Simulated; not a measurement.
# MoNH3O3 at 3 levels of theory: results, times and hardware

MoNH3O3 has 8 atoms, and is taken here with a charge of −1 and with spin multiplicity 2. A run at the PBE0-D4/def2-TZVPD level (224 basis functions) finished in 17 s, on 4 threads of an Arm Neoverse V2, building on an earlier run. Every run below took under five minutes.

Neighbour distances: Mo–O 1.89 Å, Mo–N 1.64 Å, O–H 0.97 Å. Single points, run with an electronic-structure code. Settings: def2-TZVPD (224 functions); unrestricted; no search from other starts; core potential; started from an earlier run. Hardware for each run: 4 threads of an Arm Neoverse V2.

| Method | Energy (hartree) | Wall time |
| --- | --- | --- |
| PBE-D4 | −350.46031 | 18 s |
| r²SCAN-D4 | −350.60651 | 65 s |
| PBE0-D4 | −350.38076 | 17 s |

No ratio to PBE-D4 is drawn for r²SCAN-D4 or PBE0-D4, because of a start from an earlier run. The highest filled level lies above zero in at least one run, where the extra charge is then held only by the finite basis.

The PBE0-D4 run was launched with `dft run in.yaml --threads 4 --pin off --events-out ev --progress --plain --max-ram 3916MiB`.

Each time is the wall time of a single run on a shared host, where other jobs can slow it. The program was a development build of December 2026, and later builds may differ in speed. Results belong to these settings; their convergence is not shown here.
